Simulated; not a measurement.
# SnH6O3: results and run times by method

SnH6O3 has 10 atoms, and is taken here as neutral and with spin multiplicity 1. A run at the CCSD(T)/def2-TZVPP level (227 basis functions) finished in 1.7 min, on 8 threads of an Arm Neoverse V1.

Neighbour distances: Sn–O 2.02 Å, O–O 1.44 Å, Sn–H 1.69 to 1.71 Å, O–H 0.96 to 0.97 Å. No bond of normal length joins SnH4O2 and H2O, which come within 1.93 Å. The geometry need not be a minimum. Single points, run with an electronic-structure code. Settings: core potential. Hardware for each run: 8 threads of an Arm Neoverse V1.

| Method | Basis | Energy (hartree) | Correlation energy (hartree) | HOMO–LUMO gap (eV) | Wall time | Notes |
| --- | --- | --- | --- | --- | --- | --- |
| LDA | def2-TZVPP (227 functions) | −441.59029 | – | – | 0.70 s |  |
| PBE-D4 | def2-TZVPP (227 functions) | −443.34366 | – | – | 1.1 s |  |
| B97M-V | def2-TZVPP (227 functions) | −443.51665 | – | – | 4.1 s |  |
| r²SCAN-D4 | def2-TZVPP (227 functions) | −443.55076 | – | – | 2.1 s |  |
| B3LYP-D4 | def2-TZVPP (227 functions) | −443.67141 | – | – | 1.3 s |  |
| PBE0-D4 | def2-TZVPP (227 functions) | −443.34498 | – | 6.95 | 1.4 s |  |
| ωB97M-V | def2-TZVPP (227 functions) | −443.45162 | – | – | 4.2 s |  |
| PBE-QIDH | def2-TZVPP (227 functions) | −443.11168 | – | – | 2.9 s | 7 frozen orbitals |
| MP2 | def2-QZVPP (433 functions) | −442.79054 | −1.36153 | – | 10 s | 7 frozen orbitals |
| RPA@PBE | def2-TZVPP (227 functions) | −443.01251 | −1.66102 | – | 3.1 s | 7 frozen orbitals |
| CCSD(T) | def2-TZVPP (227 functions) | −442.55890 | −1.14284 | – | 1.7 min | 7 frozen orbitals |

At the same numerical settings on the same kind of machine, PBE-QIDH/def2-TZVPP took about 2.7 times as long as PBE-D4/def2-TZVPP, RPA@PBE/def2-TZVPP about 2.9 times and CCSD(T)/def2-TZVPP about 98 times. No ratio to PBE-D4/def2-TZVPP is drawn for MP2/def2-QZVPP, since the runs differ in settings.

The CCSD(T)/def2-TZVPP run was launched with `dft run in.yaml --threads 8 --pin off --events-out ev --progress --plain --max-ram 19148MiB`.

Times are wall-clock times, each measured once on a host shared with other jobs, which makes it rough. The times of the program are those of a development build of December 2026. Unless noted, its times include a search for a lower state from other starts. Results belong to these settings; their convergence is not shown here.
